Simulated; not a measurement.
# What PBE and r²SCAN cost for V2SiS3

The system is a crystal of composition V2SiS3. A run at the r²SCAN level (6 atoms, 6×6×10 k mesh) finished in 73 s, on 1 thread of an Intel Xeon Platinum 8375C (Ice Lake).

Cell: 6 atoms, space group P-62m, edges of 5.728, 5.728 and 3.068 Å, angles of 90°, 90° and 120°, 14.53 Å³ per atom. Single points with forces, stress and populations, computed with an electronic-structure code. Settings: a 6×6×10 k mesh; spin-polarised. Each run used 1 thread of an Intel Xeon Platinum 8375C (Ice Lake).

| Method | Basis | Gap (eV) | Pressure (GPa) | Largest force (eV/Å) | Net moment (μB) | Wall time | Notes |
| --- | --- | --- | --- | --- | --- | --- | --- |
| PBE | PAW, 420 eV | none | 0.0 | 0.001 | 1.65 | 2.1 min | also bands on a path, DOS, Bader charges and fields on a grid |
| r²SCAN | PAW, 500 eV | none | 0.5 | 0.044 | 2.30 | 73 s |  |

No cost ratio is given, since the runs differ in settings.

The r²SCAN run was launched with `dft run input.yaml --threads 1 --pin off --max-ram 2560MiB --backend cpu --events-out ev --progress --plain --runs-dir out`.

Each time is the wall time of a single run on a shared host, where other jobs can slow it. The program was a development build of December 2026, and later builds may differ in speed. With spin, its times can include a search for a lower state. Some runs may not have reached the lowest state. The results hold for the settings shown, and need not be converged.
